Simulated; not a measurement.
# What PBE and r²SCAN cost for Si24O46

The system is a supercell of composition Si24O46 with a charge of +4 per cell. A run at the r²SCAN level (70 atoms, 1×1×1 k mesh) needed 17 s, on 8 threads of an Intel Xeon Platinum 8488C (Sapphire Rapids).

Cell: 70 atoms, edges of 10.042, 10.042 and 11.019 Å, angles of 90°, 90° and 120°, 13.75 Å³ per atom. Single points with forces, run with an electronic-structure code. Settings: a 1×1×1 k mesh; spin-polarised; total moment held. Each one ran with 8 threads of an Intel Xeon Platinum 8488C (Sapphire Rapids).

| Method | Basis | Gap (eV) | Largest force (eV/Å) | Net moment (μB) | Wall time | Notes |
| --- | --- | --- | --- | --- | --- | --- |
| PBE | PAW (an earlier set), 420 eV | 0.03 | 0.083 | 2.00 | 7.4 s | started from an earlier run |
| r²SCAN | PAW (an earlier set), 500 eV | 0.04 | 0.476 | 2.00 | 17 s |  |

No cost ratio is given, since the runs differ in settings.

The r²SCAN run was launched with `dft run input.yaml --threads 8 --pin off --max-ram 19783MiB --backend cpu --events-out ev --progress --plain --runs-dir out`.

Times are wall-clock times, each measured once on a host shared with other jobs, which makes it rough. The times of the program are those of a development build of December 2026. With spin, its times can include a search for a lower state. Gaps lie between the cell's highest filled and lowest empty level on the k mesh. The 1×1×1 mesh is coarse, and a denser one would cost more. Results belong to these settings; their convergence is not shown here.
